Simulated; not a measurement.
# The cost of calculations on C3H3FOS

C3H3FOS (SMILES C#CC(O)(F)S) has 9 atoms, and is taken here as neutral and with spin multiplicity 3, which need not be its ground state. A run at the PBE0-DH/aug-pcseg-2 level (349 basis functions) finished in 81 s, on 4 threads of an AMD EPYC 7B13 (Zen 3). Every run below took under five minutes.

Neighbour distances include: C–S 1.84 Å, C–F 1.38 Å, C–O 1.37 Å, C–C 1.20 to 1.46 Å. Single points, computed with an electronic-structure code. Settings: unrestricted. Hardware for each run: 4 threads of an AMD EPYC 7B13 (Zen 3).

| Method | Basis | Energy (hartree) | Dipole (D) | Wall time | Notes |
| --- | --- | --- | --- | --- | --- |
| revPBE0-D3(BJ) | def2-TZVP (210 functions) | −689.06195 | 1.16 | 6.0 s | also forces |
| PBE0-DH | aug-pcseg-2 (349 functions) | −688.77421 | – | 81 s | 10 frozen orbitals |

No cost ratio is given, since the runs differ in settings.

The PBE0-DH/aug-pcseg-2 run was launched with `dft run in.yaml --threads 4 --pin off --events-out ev --progress --plain --max-ram 10444MiB`.

Times are wall-clock times, each measured once on a shared host, where other jobs can slow it. The times of the program are those of a development build of December 2026. Unless noted, its times include a search for a lower state from other starts. The results hold for the settings shown, and need not be converged.
